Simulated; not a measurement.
# The cost of calculations on RbCuCl3

The system is a periodic cell of composition RbCuCl3. A run at the r²SCAN level (40 atoms, 2×2×4 k mesh) needed 74 s, on 8 threads of an Intel Xeon 6975P-C (Granite Rapids). Every run below took under five minutes.

Cell: 40 atoms, space group Pbcn, edges of 13.941, 11.929 and 6.164 Å, angles of 90°, 25.63 Å³ per atom. Single points with forces, stress and populations, computed with an electronic-structure code. Settings: a 2×2×4 k mesh; spin-polarised.

| Method | Basis | Gap (eV) | Pressure (GPa) | Largest force (eV/Å) | Wall time | Hardware |
| --- | --- | --- | --- | --- | --- | --- |
| PBE | PAW, 420 eV | 0.49 | 1.1 | 0.150 | 85 s | 8 threads, Arm Neoverse V1 |
| r²SCAN | PAW, 500 eV | 0.92 | −0.2 | 0.120 | 74 s | 8 threads, Intel Xeon 6975P-C (Granite Rapids) |

No ratio is drawn from the two times, since the runs differ in hardware and settings.

The r²SCAN run was launched with `dft run input.yaml --threads 8 --pin off --max-ram 16384MiB --backend cpu --events-out ev --progress --plain --runs-dir out`.

Times are wall-clock times, each measured once on a host shared with other jobs, which makes it rough. The times of the program are those of a development build of December 2026. With spin, its times can include a search for a lower state. Gaps are read on the k mesh, which can miss the band edges. Some runs may not have reached the lowest state. Results belong to these settings; their convergence is not shown here.
